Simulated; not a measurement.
What PBE and CCSD(T) cost for CH3AlS

CH3AlS has 6 atoms, and is taken here with a charge of +1 and with spin multiplicity 2. A run at the CCSD(T)/def2-TZVPP level (157 basis functions) needed 93 s, on 2 threads of an Arm Neoverse N1. Every run below took under five minutes.

Neighbour distances include: Al–S 2.40 Å, C–S 1.64 Å, Al–C 1.96 Å, Al–H 1.58 Å. Single points, computed with an electronic-structure code. Settings: unrestricted. Hardware for each run: 2 threads of an Arm Neoverse N1.

Method     Basis                       Energy (hartree)  Correlation energy (hartree)  Wall time  Notes
PBE-D4     def2-TZVPP (157 functions)  −679.82033        –                             15 s
r²SCAN-D4  def2-TZVPP (157 functions)  −680.09772        –                             43 s
B3LYP-D4   def2-TZVPP (157 functions)  −680.22367        –                             20 s
PBE0-D4    def2-TZVPP (157 functions)  −679.87110        –                             15 s
ωB97M-V    def2-TZVPP (157 functions)  −680.11171        –                             38 s
B2PLYP     def2-TZVPP (157 functions)  −679.89574        –                             20 s       11 frozen orbitals
MP2        def2-QZVPP (287 functions)  −679.15838        −0.40019                      96 s       11 frozen orbitals
CCSD(T)    def2-TZVPP (157 functions)  −679.17770        −0.44006                      93 s       11 frozen orbitals

No ratio to PBE-D4/def2-TZVPP is drawn for the higher levels, because of different settings or searches for a lower state.

The CCSD(T)/def2-TZVPP run was launched with:
    dft run in.yaml --threads 2 --pin off --events-out ev --progress --plain --max-ram 4352MiB

Times are wall-clock times, each measured once on a host shared with other jobs, which makes it rough. The program was a development build of December 2026, and later builds may differ in speed. Unless noted, its times include a search for a lower state from other starts. The results hold for the settings shown, and need not be converged.
